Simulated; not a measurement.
# What r²SCAN and CCSD(T) cost for C4H4BN3

C4H4BN3 (SMILES Bn1cncc1C#N) has 12 atoms, and is taken here as neutral and with spin multiplicity 1. A run at the CCSD(T)/def2-SVP level (132 basis functions) needed 31 s, on 2 threads of an Intel Xeon at 2.7 GHz. Every run below took under a minute.

Neighbour distances include: C–N 1.18 to 1.41 Å, C–C 1.39 to 1.42 Å, B–N 1.44 Å, C–H 1.10 Å. Single points, run with an electronic-structure code. Each run used 2 threads of an Intel Xeon at 2.7 GHz.
- MP2 (def2-TZVPP, 304 functions; 8 frozen orbitals): 13 s; energy −343.25210 hartree, correlation energy −1.29827 hartree
- CCSD(T) (def2-SVP, 132 functions; 8 frozen orbitals): 31 s; energy −342.71838 hartree, correlation energy −1.14954 hartree

No ratio is drawn from the two times, since the runs differ in settings.

Another geometry was used too. Neighbour distances include: C–N 1.15 to 1.39 Å, C–C 1.37 to 1.40 Å, B–N 1.42 Å, C–H 1.07 Å. Single point, run with an electronic-structure code. Settings: def2-SVP (132 functions); no search from other starts. r²SCAN-D4 took 2.7 s on 2 threads of an Intel Xeon at 2.7 GHz. Result: energy −343.47323 hartree, HOMO–LUMO gap 3.73 eV.

The CCSD(T)/def2-SVP run was launched with `dft run input.yaml --threads 2 --pin off --max-ram 5220MiB --events-out events.jsonl --progress --plain --runs-dir runs`.

Times are wall-clock times, each measured once on a host shared with other jobs, which makes it rough. The times of the program are those of a development build of December 2026. Unless noted, its times include a search for a lower state from other starts. The results hold for the settings shown, and need not be converged.
